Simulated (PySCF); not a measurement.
# TlH2OCl3 at 2 levels of theory: results, times and hardware

TlH2OCl3 has 7 atoms, and is taken here as neutral and with spin multiplicity 1. A run at the B3LYP level (104 basis functions) needed 5.1 s in PySCF, on 2 threads of an Arm Neoverse V1, building on an earlier run.

Neighbour distances: Tl–Cl 2.39 to 2.42 Å, Tl–O 2.45 Å, O–H 0.97 Å. Single points with forces, run with PySCF 2.14.0. Settings: Tl def2-SVP with ECP60, Cl def2-SVP, O def2-SVP, H def2-SVP (104 functions); density fitting; started from an earlier run. Each one ran with 2 threads of an Arm Neoverse V1.
- M06-L: 7.0 s; energy −1629.27836 hartree, HOMO–LUMO gap 3.58 eV, dipole 3.46 D
- B3LYP: 5.1 s; energy −1629.25425 hartree, HOMO–LUMO gap 4.86 eV, dipole 3.40 D

No ratio is drawn from the two times, because of a start from an earlier run.

The B3LYP run was launched with `OMP_NUM_THREADS=2 python run.py`.

Times are wall-clock times, each measured once on a shared host, where other jobs can slow it. The results hold for the settings shown, and need not be converged.
